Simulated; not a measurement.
# How long does r²SCAN take for PtCu?

The system is a crystal of composition PtCu. A run at the r²SCAN level (4 atoms, 16×16×8 k mesh) needed 2.8 min, on 1 thread of an Arm Neoverse V2. Every run below took under five minutes.

Cell: 4 atoms, space group P4/nmm, edges of 2.773, 2.773 and 7.196 Å, angles of 90°, 13.83 Å³ per atom. Single points with forces and stress, computed with an electronic-structure code. Settings: no spin polarisation.

| Method | Basis | k mesh | Gap (eV) | Pressure (GPa) | Largest force (eV/Å) | Wall time | Hardware | Notes |
| --- | --- | --- | --- | --- | --- | --- | --- | --- |
| PBE | PAW, 420 eV | 6×6×4 | none | −0.7 | 0.034 | 3.8 s | 1 thread, Arm Neoverse V1 |  |
| r²SCAN | PAW, 500 eV | 16×16×8 | none | −5.9 | 0.095 | 2.8 min | 1 thread, Arm Neoverse V2 | also bands on a path, DOS, Bader charges, populations and fields on a grid |

No cost ratio is given, since the runs differ in hardware and settings.

The r²SCAN run was launched with `dft run input.yaml --threads 1 --pin off --max-ram 2560MiB --backend cpu --events-out ev --progress --plain --runs-dir out`.

Each time is the wall time of a single run on a shared host, where other jobs can slow it. The program was a development build of December 2026, and later builds may differ in speed. The results hold for the settings shown, and need not be converged.
